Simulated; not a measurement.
# Timings for C3H8FGa: MP2 and CCSD(T)

C3H8FGa (SMILES [CH3][GaH][CH](C)F) has 13 atoms, and is taken here as neutral and with spin multiplicity 1. A run at the CCSD(T)/def2-SVP level (128 basis functions) needed 20 s, on 2 threads of an Intel Xeon Platinum 8488C (Sapphire Rapids).

Neighbour distances include: Ga–C 1.96 to 1.99 Å, C–F 1.45 Å, C–C 1.50 Å, Ga–H 1.57 Å. Single points, computed with an electronic-structure code. Each run used 2 threads of an Intel Xeon Platinum 8488C (Sapphire Rapids).

| Method | Basis | Energy (hartree) | Correlation energy (hartree) | Wall time | Notes |
| --- | --- | --- | --- | --- | --- |
| MP2 | def2-TZVPP (284 functions) | −2142.02187 | −1.01143 | 9.0 s | 13 frozen orbitals |
| CCSD(T) | def2-SVP (128 functions) | −2141.40644 | −0.89936 | 20 s | 13 frozen orbitals |

No ratio is drawn from the two times, since the runs differ in settings.

The CCSD(T)/def2-SVP run was launched with `dft run input.yaml --threads 2 --pin off --max-ram 5220MiB --events-out events.jsonl --progress --plain --runs-dir runs`.

Each time is the wall time of a single run on a shared host, where other jobs can slow it. The times of the program are those of a development build of December 2026. Unless noted, its times include a search for a lower state from other starts. The results hold for the settings shown, and need not be converged.
